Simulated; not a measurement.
# TiHCl2: results and run times by method

TiHCl2 has 4 atoms, and is taken here with a charge of +1 and with spin multiplicity 3, which need not be its ground state. A run at the CCSDT(Q)/def2-SVP level (72 basis functions) needed 42 s, on one NVIDIA H100 GPU and 2 threads of an AMD EPYC 7R13 (Zen 3). Every run below took under five minutes.

Neighbour distances: Ti–Cl 2.20 Å, Ti–H 1.72 Å. Single points, run with an electronic-structure code. Settings: def2-SVP (72 functions); unrestricted.

| Method | Energy (hartree) | Correlation energy (hartree) | Wall time | Hardware | Notes |
| --- | --- | --- | --- | --- | --- |
| LDA | −1764.73628 | – | 15 s | 1 thread, AMD EPYC 7R13 (Zen 3) |  |
| PBE | −1769.17231 | – | 31 s | 1 thread, AMD EPYC 7R13 (Zen 3) |  |
| r²SCAN | −1769.68909 | – | 78 s | 1 thread, AMD EPYC 7R13 (Zen 3) |  |
| HF | −1767.35071 | – | 14 s | 1 thread, AMD EPYC 7R13 (Zen 3) |  |
| B3LYP | −1769.80804 | – | 36 s | 1 thread, AMD EPYC 7R13 (Zen 3) |  |
| PBE0 | −1769.25806 | – | 8.5 s | 1 thread, AMD EPYC 7R13 (Zen 3) |  |
| ωB97M-V | −1769.64889 | – | 57 s | 1 thread, AMD EPYC 7R13 (Zen 3) |  |
| B2PLYP | −1769.21468 | – | 21 s | 1 thread, AMD EPYC 7R13 (Zen 3) | 19 frozen orbitals |
| RPA@PBE | −1767.89529 | −0.64055 | 32 s | 1 thread, AMD EPYC 7R13 (Zen 3) | 19 frozen orbitals |
| CCSD(T) | −1767.72930 | −0.37858 | 2.0 min | 1 thread, AMD EPYC 7R13 (Zen 3) | 19 frozen orbitals |
| CCSDT(Q) | −1767.73411 | −0.38339 | 42 s | 1 × NVIDIA H100 + 2 threads, AMD EPYC 7R13 (Zen 3) | 19 frozen orbitals |

No ratio to PBE is drawn for the higher levels, because of different hardware or searches for a lower state. CCSDT(Q) lies 4.81 millihartree below CCSD(T).

The CCSDT(Q) run was launched with `dft run in.yaml --threads 2 --pin off --events-out ev --progress --plain --max-ram 24576MiB --backend cuda --devices 0, --max-vram 18GiB`.

Times are wall-clock times, each measured once on a host shared with other jobs, which makes it rough. Other jobs may have used the GPU too. The times of the program are those of a development build of December 2026. Unless noted, its times include a search for a lower state from other starts. Results belong to these settings; their convergence is not shown here.
